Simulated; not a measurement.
# NaB64N64: results and run times by method

The system is a supercell of composition NaB64N64 with a charge of +1 per cell. A run at the HSE06 level (129 atoms, 1×1×1 shifted k mesh) needed 43 s, on one NVIDIA H100 GPU and 4 threads of an AMD EPYC 7R13 (Zen 3), building on an earlier run. Every run below took under a minute.

Cell: 129 atoms, edges of 9.953, 9.953 and 12.991 Å, angles of 90°, 90° and 120°, 8.64 Å³ per atom. Single points with forces, computed with an electronic-structure code. Settings: no spin polarisation. Hardware for each run: one NVIDIA H100 GPU and 4 threads of an AMD EPYC 7R13 (Zen 3).

| Method | Basis | k mesh | Gap (eV) | Largest force (eV/Å) | Wall time | Notes |
| --- | --- | --- | --- | --- | --- | --- |
| PBE | PAW (an earlier set), 420 eV | 2×2×2 shifted | 4.11 | 0.041 | 20 s | started from an earlier run; also populations and analysis of states |
| r²SCAN | PAW (an earlier set), 500 eV | 1×1×1 shifted | 4.68 | 0.059 | 7.0 s |  |
| HSE06 | PAW (an earlier set), 420 eV | 1×1×1 shifted | 5.44 | 0.062 | 43 s | started from an earlier run; also populations and analysis of states |

No ratio to PBE is drawn for r²SCAN or HSE06, since the runs differ in settings.

Times are wall-clock times, each measured once on a host shared with other jobs, which makes it rough. Other jobs may have used the GPU too. The program was a development build of December 2026, and later builds may differ in speed. Gaps lie between the cell's highest filled and lowest empty level on the k mesh. The 1×1×1 mesh is coarse, and a denser one would cost more. Results belong to these settings; their convergence is not shown here.
